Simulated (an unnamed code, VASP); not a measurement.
# How long does r²SCAN take for TiBiF6?

The system is a crystal of composition TiBiF6. A run at the r²SCAN level (8 atoms, 4×4×4 k mesh) finished in 3.4 min in the unnamed code, on 1 thread of an Intel Xeon 6975P-C (Granite Rapids).

Cell: 8 atoms, space group R-3, edges of 5.286, 5.286 and 5.634 Å, angles of 118°, 118° and 60°, 14.33 Å³ per atom. Single point with forces and stress, run with the unnamed code. Settings: plane waves to 500 eV with PAW; a 4×4×4 k mesh; spin-polarised. r²SCAN took 3.4 min on 1 thread of an Intel Xeon 6975P-C (Granite Rapids). Result: pressure 9.8 GPa, largest force 2.122 eV/Å, net moment 1.00 μB.

The forces show that the atoms are well away from equilibrium.

Another cell: 8 atoms, space group R-3, edges of 5.213, 5.213 and 5.555 Å, angles of 118°, 118° and 60°, 13.74 Å³ per atom. Single point with forces and stress, run with VASP 6.6.1. Settings: plane waves to 600 eV with PAW (Bi_d, F, Ti_sv); a 7×7×6 k mesh; no spin polarisation; symmetry off; LDA. Result: no gap, pressure 11.0 GPa, largest force 2.231 eV/Å.

The forces show that the atoms are well away from equilibrium.

The r²SCAN run was launched with `dft run input.yaml --threads 1 --pin off --max-ram 2560MiB --backend cpu --events-out ev --progress --plain --runs-dir out`.

Each time is the wall time of a single run on a host shared with other jobs, which makes it rough. The unnamed code was a development build of December 2026, and later builds may differ in speed. With spin, its times can include a search for a lower state. The results hold for the settings shown, and need not be converged.
